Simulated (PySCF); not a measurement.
The cost of calculations on C3H9ErN6

C3H9ErN6 has 19 atoms, and is taken here as neutral and with spin multiplicity 1. A run at the CAM-B3LYP level (204 basis functions) took 26 s in PySCF, on 4 threads of an Intel Xeon Platinum 8488C (Sapphire Rapids), building on an earlier run. Every run below took under a minute.

Neighbour distances include: Er–N 2.38 Å, Er–C 2.78 Å, C–N 1.33 Å, N–H 1.01 Å. Single points with forces, computed with PySCF 2.14.0. Settings: Er lcecp-1-SVP with ECP57, N def2-SVP, C def2-SVP, H def2-SVP (204 functions); density fitting; 11 f electrons in the core, outside the multiplicity; started from an earlier run. Hardware for each run: 4 threads of an Intel Xeon Platinum 8488C (Sapphire Rapids).

Method     Energy (hartree)  HOMO–LUMO gap (eV)  Wall time
BLYP       −486.18307        4.31                20 s
r²SCAN     −486.13769        4.79                28 s
HF         −483.22488        12.18               8.2 s
CAM-B3LYP  −486.12451        8.99                26 s

No ratio to BLYP is drawn for r²SCAN or CAM-B3LYP, because of a start from an earlier run.

The CAM-B3LYP run was launched with:
    OMP_NUM_THREADS=4 python run.py

Each time is the wall time of a single run on a host shared with other jobs, which makes it rough. The results hold for the settings shown, and need not be converged.
